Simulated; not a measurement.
# InAl7N8: results and run times by method

The system is a periodic cell of composition InAl7N8. A run at the r²SCAN level (96 atoms, 1×1×1 shifted k mesh) needed 12 s, on one NVIDIA H100 GPU and 4 threads of an AMD EPYC 7R13 (Zen 3). Every run below took under a minute.

Cell: 96 atoms, space group P1, edges of 9.492, 10.955 and 10.159 Å, angles of 90°, 11.00 Å³ per atom. Single point with forces, populations and analysis of states, computed with an electronic-structure code. Settings: plane waves to 500 eV with PAW; a 1×1×1 shifted k mesh; no spin polarisation; symmetry off. r²SCAN took 12 s on one NVIDIA H100 GPU and 4 threads of an AMD EPYC 7R13 (Zen 3). Result: gap 4.43 eV, largest force 0.131 eV/Å.

Starting cell: 96 atoms, space group P1, edges of 9.494, 10.962 and 10.142 Å, angles of 90°, 11.00 Å³ per atom. Relaxation of the atoms and part of the cell, run with an electronic-structure code. Further output: populations. Settings: plane waves to 420 eV with PAW; a 1×1×1 shifted k mesh; no spin polarisation; symmetry off. PBEsol took 27 s on one NVIDIA H100 GPU and 4 threads of an AMD EPYC 7R13 (Zen 3). Result: relaxed volume 11.00 Å³/atom, gap 3.88 eV.

The r²SCAN run was launched with `dft run in.yaml --threads 4 --pin off --max-ram 61750MiB --runs-dir r --events-out ev --progress --plain --backend cuda --devices 0, --max-vram 37GiB`.

Times are wall-clock times, each measured once on a shared host, where other jobs can slow it. Other jobs may have used the GPU too. The program was a development build of December 2026, and later builds may differ in speed. Gaps are read on the k mesh, which can miss the band edges. The results hold for the settings shown, and need not be converged.
